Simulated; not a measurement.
# The cost of calculations on InNH2Cl2

InNH2Cl2 has 6 atoms, and is taken here with a charge of +1 and with spin multiplicity 2. A run at the PBE0-D4/def2-TZVP level (167 basis functions) finished in 4.2 s, on 4 threads of an Arm Neoverse V2, building on an earlier run. Every run below took under ten seconds.

Neighbour distances: In–Cl 2.33 Å, In–N 2.01 Å, N–H 1.02 Å. Single points, computed with an electronic-structure code. Settings: unrestricted; no search from other starts; core potential. Each run used 4 threads of an Arm Neoverse V2.

| Method | Basis | Energy (hartree) | Wall time | Notes |
| --- | --- | --- | --- | --- |
| PBE-D4 | def2-TZVP (167 functions) | −1165.86211 | 4.1 s | started from an earlier run |
| r²SCAN-D4 | def2-TZVP (167 functions) | −1166.27608 | 7.0 s | started from an earlier run |
| PBE0-D4 | def2-TZVP (167 functions) | −1165.92478 | 4.2 s | started from an earlier run |
| ωB97M-V | def2-SVPD (122 functions) | −1165.78883 | 8.0 s | also forces |

No ratio to PBE-D4/def2-TZVP is drawn for r²SCAN-D4/def2-TZVP, PBE0-D4/def2-TZVP or ωB97M-V/def2-SVPD, because of different settings or a start from an earlier run.

The PBE0-D4/def2-TZVP run was launched with `dft run in.yaml --threads 4 --pin off --events-out ev --progress --plain --max-ram 3916MiB`.

Times are wall-clock times, each measured once on a shared host, where other jobs can slow it. The times of the program are those of a development build of December 2026. Results belong to these settings; their convergence is not shown here.
